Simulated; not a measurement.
# C4H13O2SbSi: results and run times by method

C4H13O2SbSi (SMILES CC[O][Sb]([SiH3])[O]CC) has 21 atoms, and is taken here as neutral and with spin multiplicity 3, which need not be its ground state. A run at the CAM-B3LYP/x2c-TZVPPall level (470 basis functions) finished in 19 s, on one NVIDIA H100 GPU and 4 threads of an AMD EPYC 7R13 (Zen 3).

Neighbour distances include: Si–Sb 2.58 Å, Sb–O 1.97 Å, C–O 1.41 Å, C–C 1.51 Å. Single points, run with an electronic-structure code. Settings: unrestricted. Hardware for each run: one NVIDIA H100 GPU and 4 threads of an AMD EPYC 7R13 (Zen 3).
- B3LYP5 (ANO-RCC-VTZP, 464 functions): 18 s; energy −7081.40146 hartree
- CAM-B3LYP (x2c-TZVPPall, 470 functions; also forces): 19 s; energy −7082.08608 hartree, dipole 2.01 D

No ratio is drawn from the two times, since the runs differ in settings.

The CAM-B3LYP/x2c-TZVPPall run was launched with `dft run in.yaml --threads 4 --pin off --events-out ev --progress --plain --max-ram 46080MiB --backend cuda --devices 0, --max-vram 37GiB`.

Each time is the wall time of a single run on a shared host, where other jobs can slow it. Other jobs may have used the GPU too. The program was a development build of December 2026, and later builds may differ in speed. Unless noted, its times include a search for a lower state from other starts. Results belong to these settings; their convergence is not shown here.
